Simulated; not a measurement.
# Ni3: results and run times by method

Ni3 has 3 atoms, and is taken here with a charge of −1 and with spin multiplicity 4, which need not be its ground state. A run at the RPA@PBE/def2-TZVPD level (144 basis functions) took 8.5 s, on 4 threads of an Arm Neoverse V2, building on an earlier run. Every run below took under five minutes.

Neighbour distances: Ni–Ni 2.40 to 2.47 Å. Single points, run with an electronic-structure code. Settings: unrestricted; no search from other starts. Each run used 4 threads of an Arm Neoverse V2.

| Method | Basis | Energy (hartree) | Correlation energy (hartree) | Wall time | Notes |
| --- | --- | --- | --- | --- | --- |
| PBE-D4 | def2-TZVPD (144 functions) | −4524.34312 | – | 9.5 s | started from an earlier run |
| revPBE-D4 | def2-TZVPD (144 functions) | −4524.76531 | – | 10 s | started from an earlier run |
| r²SCAN-D4 | def2-TZVPD (144 functions) | −4524.96513 | – | 28 s | started from an earlier run |
| HF | STO-3G (54 functions) | −4470.60188 | – | 3.1 s |  |
| LC-ωPBE | def2-TZVPD (144 functions) | −4524.34215 | – | 21 s | started from an earlier run |
| PBE0-D4 | def2-TZVPD (144 functions) | −4524.26620 | – | 54 s | started from an earlier run |
| PBE-QIDH | def2-TZVPD (144 functions) | −4523.69358 | – | 1.7 min | 15 frozen orbitals; started from an earlier run |
| MP2 | def2-TZVPD (144 functions) | −4522.33534 | −1.92379 | 45 s | 15 frozen orbitals; started from an earlier run |
| RPA@PBE | def2-TZVPD (144 functions) | −4522.72013 | −2.82599 | 8.5 s | 15 frozen orbitals; started from an earlier run |

No ratio to PBE-D4/def2-TZVPD is drawn for the higher levels, because of a start from an earlier run. The highest filled level lies above zero in at least one run, where the extra charge is then held only by the finite basis. ⟨S²⟩ of the unrestricted determinant reaches 8.15, against 3.75 for a pure spin state.

The RPA@PBE/def2-TZVPD run was launched with `dft run in.yaml --threads 4 --pin off --events-out ev --progress --plain --max-ram 3916MiB`.

Times are wall-clock times, each measured once on a host shared with other jobs, which makes it rough. The times of the program are those of a development build of December 2026. The results hold for the settings shown, and need not be converged.
